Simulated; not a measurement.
What PBE and HSE06 cost for Ga3BO6

The system is a crystal of composition Ga3BO6. A run at the HSE06 level (10 atoms, 6×6×4 k mesh) took 2.3 min, on 4 threads of an AMD EPYC 9R45 (Zen 5). Every run below took under five minutes.

Cell: 10 atoms, space group Cm, edges of 6.237, 6.237 and 5.420 Å, angles of 100.8°, 100.8° and 27°, 9.39 Å³ per atom. Single points with forces, stress and bands on a path, run with an electronic-structure code. Settings: no spin polarisation. Each run used 4 threads of an AMD EPYC 9R45 (Zen 5).

Method  Basis        k mesh   Gap (eV)  Pressure (GPa)  Largest force (eV/Å)  Wall time  Notes
PBE     PAW, 420 eV  10×10×6  2.59      8.4             0.324                 7.1 s
r²SCAN  PAW, 500 eV  10×10×6  3.26      0.0             0.002                 16 s       also fields on a grid
HSE06   PAW, 420 eV  6×6×4    4.50      −0.3            0.136                 2.3 min
PBE0    PAW, 420 eV  6×6×4    5.24      −0.5            0.125                 2.3 min

No ratio to PBE is drawn for r²SCAN, HSE06 or PBE0, since the runs differ in settings.

Starting cell: 10 atoms, space group Cm, edges of 6.364, 6.364 and 5.467 Å, angles of 100.6°, 100.6° and 26.7°, 9.78 Å³ per atom. Relaxation of cell and atoms, run with an electronic-structure code. Settings: plane waves to 500 eV with PAW; an 8×8×4 k mesh; no spin polarisation. r²SCAN took 50 s on 4 threads of an AMD EPYC 9R45 (Zen 5). Result: relaxed volume 9.39 Å³/atom, gap 3.26 eV.

The HSE06 run was launched with:
    dft run input.yaml --threads 4 --pin off --max-ram 6451MiB --backend cpu --events-out ev --progress --plain --runs-dir out

Times are wall-clock times, each measured once on a shared host, where other jobs can slow it. The program was a development build of December 2026, and later builds may differ in speed. Gaps are read on the k mesh, which can miss the band edges. The results hold for the settings shown, and need not be converged.
